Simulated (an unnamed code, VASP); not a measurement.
# How long does r²SCAN take for RhSnO3?

The system is a crystal of composition RhSnO3. A run at the r²SCAN level (5 atoms, 8×8×8 k mesh) took 13 min in VASP, with 1 MPI rank on an AMD EPYC 7R13 (Zen 3).

Starting cell: 5 atoms, space group P4/mmm, edges of 3.498, 3.498 and 6.930 Å, angles of 90°, 16.96 Å³ per atom. Relaxation of cell and atoms, computed with the unnamed code. Further output: populations. Settings: plane waves to 420 eV with PAW; a 3×3×2 k mesh; spin-polarised; PBE. Result: relaxed volume 12.33 Å³/atom, no gap, net moment 3.10 μB.

Another cell: 5 atoms, space group P4/mmm, edges of 4.461, 4.461 and 3.662 Å, angles of 90°, 14.57 Å³ per atom. Single point with forces and stress, run with VASP 6.6.1. Settings: plane waves to 660 eV with PAW (O, Rh_pv, Sn_d); an 8×8×8 k mesh; no spin polarisation. r²SCAN took 13 min with 1 MPI rank on an AMD EPYC 7R13 (Zen 3). Result: no gap, pressure −4.9 GPa.

The time of r²SCAN includes a first step with PBE, which took 4.2 min. A busy host probably lengthened the run of r²SCAN.

Each step of the r²SCAN run was launched with `mpirun -np 1 vasp_std > vasp.out`.

Times are wall-clock times, each measured once on a shared host, where other jobs can slow it. The 3×3×2 mesh is coarse, and a denser one would cost more. Results belong to these settings; their convergence is not shown here.
